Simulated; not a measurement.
# Hf2N2O at 4 levels of theory: results, times and hardware

The system is a crystal of composition Hf2N2O. A run at the HSE06 level (15 atoms, 4×4×2 k mesh) took 2.2 min, on one NVIDIA H100 GPU and 2 threads of an AMD EPYC 7R13 (Zen 3). Every run below took under five minutes.

Cell: 15 atoms, space group C2/m, edges of 7.011, 7.011 and 8.151 Å, angles of 100.1°, 100.1° and 26.8°, 11.85 Å³ per atom. Single points with forces, stress and bands on a path, computed with an electronic-structure code. Settings: no spin polarisation. Each one ran with one NVIDIA H100 GPU and 2 threads of an AMD EPYC 7R13 (Zen 3).
- PBE (plane waves to 420 eV with PAW; 8×8×4 mesh): 22 s; gap 2.00 eV, pressure 4.4 GPa, largest force 0.105 eV/Å
- r²SCAN (plane waves to 500 eV with PAW; 8×8×4 mesh): 25 s; gap 2.40 eV, pressure 0.0 GPa, largest force 0.001 eV/Å
- HSE06 (plane waves to 420 eV with PAW; 4×4×2 mesh): 2.2 min; gap 3.18 eV, pressure −0.1 GPa, largest force 0.052 eV/Å
- PBE0 (plane waves to 420 eV with PAW; 4×4×2 mesh; also fields on a grid): 2.1 min; gap 3.90 eV, pressure 0.0 GPa, largest force 0.054 eV/Å

No ratio to PBE is drawn for r²SCAN, HSE06 or PBE0, since the runs differ in settings.

Starting cell: 15 atoms, space group C2/m, edges of 7.061, 7.061 and 8.198 Å, angles of 100.1°, 100.1° and 26.8°, 12.07 Å³ per atom. Relaxation of cell and atoms, computed with an electronic-structure code. Further output: fields on a grid. Settings: plane waves to 500 eV with PAW; an 8×8×4 k mesh; no spin polarisation. r²SCAN took 1.8 min on one NVIDIA H100 GPU and 2 threads of an AMD EPYC 7R13 (Zen 3). Result: relaxed volume 11.85 Å³/atom, gap 2.40 eV.

Each time is the wall time of a single run on a shared host, where other jobs can slow it. Other jobs may have used the GPU too. The program was a development build of December 2026, and later builds may differ in speed. Gaps are read on the k mesh, which can miss the band edges. Results belong to these settings; their convergence is not shown here.
